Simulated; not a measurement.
# What LDA and CCSD(T) cost for C2H4ClN

C2H4ClN (SMILES C=C(N)Cl) has 8 atoms, and is taken here as neutral and with spin multiplicity 1. A run at the CCSD(T)/def2-TZVPP level (191 basis functions) took 59 s, on 2 threads of an Arm Neoverse V1. Every run below took under five minutes.

Neighbour distances include: C–Cl 1.73 Å, C–N 1.38 Å, C–C 1.33 Å, N–H 1.01 Å. Single points, run with an electronic-structure code. Hardware for each run: 2 threads of an Arm Neoverse V1.

| Method | Basis | Energy (hartree) | Correlation energy (hartree) | HOMO–LUMO gap (eV) | Dipole (D) | Wall time | Notes |
| --- | --- | --- | --- | --- | --- | --- | --- |
| LDA | def2-TZVPP (191 functions) | −590.95711 | – | 4.78 | – | 1.2 s |  |
| revPBE-D4 | def2-TZVPP (191 functions) | −593.51605 | – | 4.84 | – | 2.2 s |  |
| B97M-V | def2-TZVPP (191 functions) | −593.49106 | – | 5.38 | – | 8.5 s |  |
| r²SCAN-D4 | def2-TZVPP (191 functions) | −593.51099 | – | 5.28 | 2.18 | 4.7 s | also forces |
| HF | cc-pVDZ (80 functions) | −592.00027 | – | – | – | 0.35 s | no search from other starts |
| HSE06-D4 | def2-TZVPP (191 functions) | −593.29750 | – | 6.18 | – | 3.0 s |  |
| PBE0-D4 | def2-TZVPP (191 functions) | −593.31290 | – | 6.96 | – | 2.7 s |  |
| ωB97X-V | def2-TZVPP (191 functions) | −593.50687 | – | 11.42 | – | 7.5 s |  |
| B2PLYP | def2-TZVPP (191 functions) | −593.37268 | – | – | – | 5.5 s | 8 frozen orbitals |
| MP2 | def2-QZVPP (361 functions) | −592.85580 | −0.78285 | – | – | 17 s | 8 frozen orbitals |
| RPA@PBE | def2-TZVPP (191 functions) | −593.18564 | −1.17355 | – | – | 4.8 s | 8 frozen orbitals |
| CCSD(T) | def2-TZVPP (191 functions) | −592.84855 | −0.79458 | – | – | 59 s | 8 frozen orbitals |

On like hardware and at like settings, B2PLYP/def2-TZVPP took about 4.4 times as long as LDA/def2-TZVPP, RPA@PBE/def2-TZVPP about 3.8 times and CCSD(T)/def2-TZVPP about 47 times. No ratio to LDA/def2-TZVPP is drawn for r²SCAN-D4/def2-TZVPP or MP2/def2-QZVPP, since the runs differ in settings.

The CCSD(T)/def2-TZVPP run was launched with `dft run in.yaml --threads 2 --pin off --events-out ev --progress --plain --max-ram 4352MiB`.

Times are wall-clock times, each measured once on a host shared with other jobs, which makes it rough. The program was a development build of December 2026, and later builds may differ in speed. Unless noted, its times include a search for a lower state from other starts. Results belong to these settings; their convergence is not shown here.
